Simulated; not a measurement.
# Timings for C3H6N2SSi: r²SCAN, CCSD(T) and more

C3H6N2SSi (SMILES [SiH3]c1cn(S)cn1) has 13 atoms, and is taken here as neutral and with spin multiplicity 1. A run at the CCSD(T)/def2-SVP level (136 basis functions) finished in 39 s, on 2 threads of an Arm Neoverse V2. Every run below took under a minute.

Neighbour distances include: N–S 1.71 Å, Si–C 1.87 Å, C–N 1.30 to 1.39 Å, C–C 1.38 Å. Single points, run with an electronic-structure code. Each run used 2 threads of an Arm Neoverse V2.

| Method | Basis | Energy (hartree) | Correlation energy (hartree) | Wall time | Notes |
| --- | --- | --- | --- | --- | --- |
| MP2 | def2-TZVPP (323 functions) | −913.70411 | −1.17240 | 17 s | 15 frozen orbitals |
| CCSD(T) | def2-SVP (136 functions) | −913.07367 | −1.03765 | 39 s | 15 frozen orbitals |

No cost ratio is given, since the runs differ in settings.

Another geometry was used too. Neighbour distances include: N–S 1.71 Å, Si–C 1.87 Å, C–N 1.29 to 1.38 Å, C–C 1.36 Å. Single point, run with an electronic-structure code. Settings: def2-SVP (136 functions); no search from other starts. r²SCAN-D4 took 3.6 s on 2 threads of an Arm Neoverse V2. Result: energy −914.52012 hartree, HOMO–LUMO gap 4.94 eV.

The CCSD(T)/def2-SVP run was launched with `dft run input.yaml --threads 2 --pin off --max-ram 5220MiB --events-out events.jsonl --progress --plain --runs-dir runs`.

Times are wall-clock times, each measured once on a host shared with other jobs, which makes it rough. The program was a development build of December 2026, and later builds may differ in speed. Unless noted, its times include a search for a lower state from other starts. The results hold for the settings shown, and need not be converged.
